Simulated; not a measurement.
# The cost of calculations on WO2

The system is a crystal of composition WO2. A relaxation of cell and atoms at the r²SCAN level (3 atoms, 12×12×12 k mesh) finished in 2.2 min, on 1 thread of a virtual AMD Turin (Zen 5). Every run below took under five minutes.

Starting cell: 3 atoms, space group R3m, edges of 5.600 Å, angles of 29.1°, 12.26 Å³ per atom. Relaxation of cell and atoms, run with an electronic-structure code. Settings: plane waves to 500 eV with PAW; a 12×12×12 k mesh; no spin polarisation. r²SCAN took 2.2 min on 1 thread of a virtual AMD Turin (Zen 5). Result: relaxed volume 11.91 Å³/atom, gap 1.20 eV.

Starting cell: 3 atoms, space group R3m, edges of 6.485 Å, angles of 25.2°, 14.54 Å³ per atom. Relaxation of cell and atoms, computed with an electronic-structure code. Settings: plane waves to 420 eV with PAW; a 12×12×12 k mesh; no spin polarisation. PBE took 72 s on 1 thread of an Intel Xeon Platinum 8259CL (Cascade Lake). Result: relaxed volume 14.52 Å³/atom, gap 1.26 eV.

The r²SCAN run was launched with `dft run input.yaml --threads 1 --pin off --max-ram 2560MiB --backend cpu --events-out ev --progress --plain --runs-dir out`.

Times are wall-clock times, each measured once on a shared host, where other jobs can slow it. The program was a development build of December 2026, and later builds may differ in speed. Gaps are read on the k mesh, which can miss the band edges. The results hold for the settings shown, and need not be converged.
